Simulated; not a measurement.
# How long does r²SCAN take for Be2MnIr?

The system is a crystal of composition Be2MnIr. A relaxation of cell and atoms at the r²SCAN level (4 atoms, 14×14×14 k mesh) took 2.1 min, on 1 thread of an Arm Neoverse V1.

Starting cell: 4 atoms, space group Fm-3m, edges of 3.922 Å, angles of 60°, 10.67 Å³ per atom. Relaxations of cell and atoms, run with an electronic-structure code. Further output: populations. Settings: a 14×14×14 k mesh; spin-polarised.

| Method | Basis | Relaxed volume (Å³/atom) | Gap (eV) | Net moment (μB) | Wall time | Hardware |
| --- | --- | --- | --- | --- | --- | --- |
| PBE | PAW, 420 eV | 10.59 | none | 3.04 | 47 s | 1 thread, Arm Neoverse V2 |
| r²SCAN | PAW, 500 eV | 10.60 | none | 3.28 | 2.1 min | 1 thread, Arm Neoverse V1 |

No ratio is drawn from the two times, since the runs differ in hardware and settings.

The r²SCAN run was launched with `dft run input.yaml --threads 1 --pin off --max-ram 2560MiB --backend cpu --events-out ev --progress --plain --runs-dir out`.

Each time is the wall time of a single run on a host shared with other jobs, which makes it rough. The program was a development build of December 2026, and later builds may differ in speed. With spin, its times can include a search for a lower state. Some runs may not have reached the lowest state. Results belong to these settings; their convergence is not shown here.
